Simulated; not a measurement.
# C3H6FGaO at 2 levels of theory: results, times and hardware

C3H6FGaO has 12 atoms, and is taken here as neutral and with spin multiplicity 1. A run at the CCSD(T)/def2-SVP level (132 basis functions) took 82 s, on 2 threads of an AMD EPYC (Zen 3).

Neighbour distances include: Ga–O 2.23 Å, Ga–C 2.01 to 2.46 Å, C–F 1.40 Å, C–O 1.24 Å. Single points, computed with an electronic-structure code. Each one ran with 2 threads of an AMD EPYC (Zen 3).

| Method | Basis | Energy (hartree) | Correlation energy (hartree) | Wall time | Notes |
| --- | --- | --- | --- | --- | --- |
| MP2 | def2-TZVPP (287 functions) | −2215.94680 | −1.21155 | 27 s | 14 frozen orbitals |
| CCSD(T) | def2-SVP (132 functions) | −2215.19213 | −1.05385 | 82 s | 14 frozen orbitals |

No ratio is drawn from the two times, since the runs differ in settings.

The CCSD(T)/def2-SVP run was launched with `dft run input.yaml --threads 2 --pin off --max-ram 5220MiB --events-out events.jsonl --progress --plain --runs-dir runs`.

Each time is the wall time of a single run on a host shared with other jobs, which makes it rough. The program was a development build of December 2026, and later builds may differ in speed. Unless noted, its times include a search for a lower state from other starts. Results belong to these settings; their convergence is not shown here.
